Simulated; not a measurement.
# How long does HSE06 take for KCl?

The system is a periodic cell of composition KCl. A run at the HSE06 level (64 atoms, 1×1×1 shifted k mesh) needed 8.7 min, on 7 threads of an Arm Neoverse V2. Every run below took under ten minutes.

Cell: 64 atoms, space group P1, edges of 12.487, 12.487 and 11.925 Å, angles of 90°, 29.06 Å³ per atom. Single points with forces, populations and analysis of states, computed with an electronic-structure code. Settings: plane waves to 420 eV with PAW; a 1×1×1 shifted k mesh; no spin polarisation; symmetry off. Hardware for each run: 7 threads of an Arm Neoverse V2.

| Method | Gap (eV) | Largest force (eV/Å) | Wall time |
| --- | --- | --- | --- |
| PBE | 5.58 | 1.329 | 61 s |
| HSE06 | 6.90 | 1.335 | 8.7 min |

No ratio is drawn from the two times, because of possibly different loads on the hosts. The gap is 1.32 eV wider with HSE06 than with PBE. The forces show that the atoms are well away from equilibrium.

Times are wall-clock times, each measured once on a shared host, where other jobs can slow it. The times of the program are those of a development build of December 2026. Gaps are read on the k mesh, which can miss the band edges. Results belong to these settings; their convergence is not shown here.
